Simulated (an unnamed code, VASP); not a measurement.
CdZn at 2 levels of theory: results, times and hardware

The system is a crystal of composition CdZn. A relaxation of cell and atoms at the r²SCAN level (2 atoms, 8×8×6 k mesh) took 42 s in the unnamed code, on 1 thread of an Arm Neoverse V2.

Starting cell: 2 atoms, space group P4/mmm, edges of 2.837, 2.837 and 3.360 Å, angles of 90°, 13.52 Å³ per atom. Relaxation of cell and atoms, run with the unnamed code. Settings: plane waves to 500 eV with PAW; an 8×8×6 k mesh; no spin polarisation. r²SCAN took 42 s on 1 thread of an Arm Neoverse V2. Result: relaxed volume 18.16 Å³/atom, no gap.

Another cell: 2 atoms, space group P4/mmm, edges of 3.020, 3.020 and 4.208 Å, angles of 90°, 19.20 Å³ per atom. Single point with forces, stress and fields on a grid, computed with VASP 6.6.1. Settings: plane waves to 500 eV with PAW (Cd, Zn); a 14×14×10 k mesh; no spin polarisation; PBE with 1 MPI rank on an AMD EPYC 7R13 (Zen 3). Result: no gap, pressure 0.3 GPa.

The r²SCAN run was launched with:
    dft run input.yaml --threads 1 --pin off --max-ram 2560MiB --backend cpu --events-out ev --progress --plain --runs-dir out

Times are wall-clock times, each measured once on a host shared with other jobs, which makes it rough. The unnamed code was a development build of December 2026, and later builds may differ in speed. Results belong to these settings; their convergence is not shown here.
